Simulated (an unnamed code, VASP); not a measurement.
# What HSE06 cost for Cd16Se6S10

The system is an interface cell of composition Cd16Se6S10. A run at the HSE06 level (32 atoms, 3×4×1 k mesh) took 1.9 min in the unnamed code, on one NVIDIA H100 GPU and 4 threads of an AMD EPYC 7R13 (Zen 3).

Cell: 32 atoms, edges of 7.001, 4.302 and 28.199 Å, angles of 90°. Single points with forces, populations and analysis of states, computed with the unnamed code. Settings: a 3×4×1 k mesh; no spin polarisation. Each run used one NVIDIA H100 GPU and 4 threads of an AMD EPYC 7R13 (Zen 3).

| Method | Basis | Gap (eV) | Largest force (eV/Å) | Wall time |
| --- | --- | --- | --- | --- |
| r²SCAN | PAW, 500 eV | 1.19 | 0.034 | 14 s |
| HSE06 | PAW, 420 eV | 1.67 | 0.021 | 1.9 min |

No ratio is drawn from the two times, since the runs differ in settings.

The cell is the same as above. Single point with forces and stress, computed with VASP 6.6.1. Settings: plane waves to 400 eV with PAW (Cd, S, Se); a 4×6×1 k mesh; no spin polarisation; PBEsol. Result: gap 0.61 eV, largest force 0.011 eV/Å.

The HSE06 run was launched with `dft run in.yaml --threads 4 --pin off --max-ram 61750MiB --runs-dir r --events-out ev --progress --plain --backend cuda --devices 0, --max-vram 37GiB`.

Each time is the wall time of a single run on a shared host, where other jobs can slow it. Other jobs may have used the GPU too. The unnamed code was a development build of December 2026, and later builds may differ in speed. Gaps lie between the cell's highest filled and lowest empty level on the k mesh. Results belong to these settings; their convergence is not shown here.
